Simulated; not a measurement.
# C2H4FNaZn: results and run times by method

C2H4FNaZn has 9 atoms, and is taken here as neutral and with spin multiplicity 3, which need not be its ground state. A run at the PBE0/def2-TZVPD level (236 basis functions) took 74 s, on 2 threads of an Intel Xeon at 2.7 GHz.

Neighbour distances include: Na–Zn 2.97 Å, Zn–F 1.94 Å, Zn–C 2.03 Å, Na–F 2.01 Å. Single point, computed with an electronic-structure code. Settings: def2-TZVPD (236 functions); unrestricted. PBE0 took 74 s on 2 threads of an Intel Xeon at 2.7 GHz. Result: energy −2119.56465 hartree.

Another geometry was used too. Neighbour distances include: Na–Zn 2.79 Å, Zn–F 1.99 Å, Zn–C 2.04 Å, Na–F 1.81 Å. Single point, run with an electronic-structure code. Settings: def2-SVP (108 functions); unrestricted; no search from other starts. r²SCAN-D4 took 5.7 s on 2 threads of an Intel Xeon at 2.7 GHz. Result: energy −2119.44023 hartree.

The PBE0/def2-TZVPD run was launched with `dft run input.yaml --threads 2 --pin off --max-ram 4350MiB --events-out events.jsonl --progress --plain --runs-dir runs`.

Each time is the wall time of a single run on a host shared with other jobs, which makes it rough. The program was a development build of December 2026, and later builds may differ in speed. Unless noted, its times include a search for a lower state from other starts. Results belong to these settings; their convergence is not shown here.
